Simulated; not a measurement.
# Hg2TeCl2 at 9 levels of theory: results, times and hardware

Hg2TeCl2 has 5 atoms, and is taken here as neutral and with spin multiplicity 1. A run at the CCSD(T)/def2-SVP level (126 basis functions) needed 18 s, on 4 threads of an Intel Xeon 6975P-C (Granite Rapids), building on an earlier run.

Neighbour distances: Hg–Te 2.63 Å, Hg–Cl 2.32 Å. Single points, computed with an electronic-structure code. Settings: no search from other starts; core potential; started from an earlier run. Each run used 4 threads of an Intel Xeon 6975P-C (Granite Rapids).

| Method | Basis | Energy (hartree) | Correlation energy (hartree) | HOMO–LUMO gap (eV) | Dipole (D) | Wall time | Notes |
| --- | --- | --- | --- | --- | --- | --- | --- |
| PBE-D4 | def2-TZVP (210 functions) | −1495.28288 | – | 2.87 | 3.28 | 1.6 s | also forces |
| r²SCAN-D4 | def2-TZVP (210 functions) | −1495.76696 | – | 3.26 | – | 2.7 s |  |
| HF | def2-TZVP (210 functions) | −1491.22586 | – | 9.79 | – | 2.5 s |  |
| CAM-B3LYP-D4 | def2-TZVP (210 functions) | −1495.52493 | – | 6.75 | – | 2.7 s |  |
| PBE0-D4 | def2-TZVP (210 functions) | −1495.29413 | – | 4.66 | – | 2.4 s |  |
| ωB97M-V | def2-TZVP (210 functions) | −1495.34228 | – | 8.47 | – | 6.0 s |  |
| MP2 | def2-TZVP (210 functions) | −1492.94274 | −1.71687 | – | – | 2.5 s | 14 frozen orbitals |
| RPA@PBE | def2-TZVP (210 functions) | −1493.43539 | −2.29705 | – | – | 4.0 s | 14 frozen orbitals |
| CCSD(T) | def2-SVP (126 functions) | −1491.98730 | −1.11514 | – | – | 18 s | 14 frozen orbitals |

No ratio to PBE-D4/def2-TZVP is drawn for the higher levels, since the runs differ in settings.

The CCSD(T)/def2-SVP run was launched with `dft run in.yaml --threads 4 --pin off --events-out ev --progress --plain --max-ram 8704MiB`.

Each time is the wall time of a single run on a host shared with other jobs, which makes it rough. The program was a development build of December 2026, and later builds may differ in speed. The results hold for the settings shown, and need not be converged.
